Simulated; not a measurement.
# How long does r²SCAN take for Ba2LuRuO6?

The system is a crystal of composition Ba2LuRuO6. A relaxation of cell and atoms at the r²SCAN level (10 atoms, 7×7×7 k mesh) finished in 11 s, on 4 threads of an AMD EPYC 9R45 (Zen 5). Every run below took under a minute.

Starting cell: 10 atoms, space group Fm-3m, edges of 5.849 Å, angles of 60°, 14.15 Å³ per atom. Relaxation of cell and atoms, run with an electronic-structure code. Settings: plane waves to 500 eV with PAW (an earlier set); a 7×7×7 k mesh; no spin polarisation. r²SCAN took 11 s on 4 threads of an AMD EPYC 9R45 (Zen 5). Result: relaxed volume 14.11 Å³/atom, no gap.

The cell is the same as at the start above. Single point with forces, stress and populations, computed with an electronic-structure code. Settings: plane waves to 420 eV with PAW; a 6×6×6 k mesh; no spin polarisation. PBEsol+U (U = 1 eV on Ru) took 2.5 s on 8 threads of an Intel Xeon 6975P-C (Granite Rapids). Result: no gap, pressure −3.5 GPa, largest force 0.061 eV/Å.

The r²SCAN run was launched with `dft run input.yaml --threads 4 --pin off --max-ram 10240MiB --backend cpu --events-out ev --progress --plain --runs-dir out`.

Times are wall-clock times, each measured once on a host shared with other jobs, which makes it rough. The times of the program are those of a development build of December 2026. The results hold for the settings shown, and need not be converged.
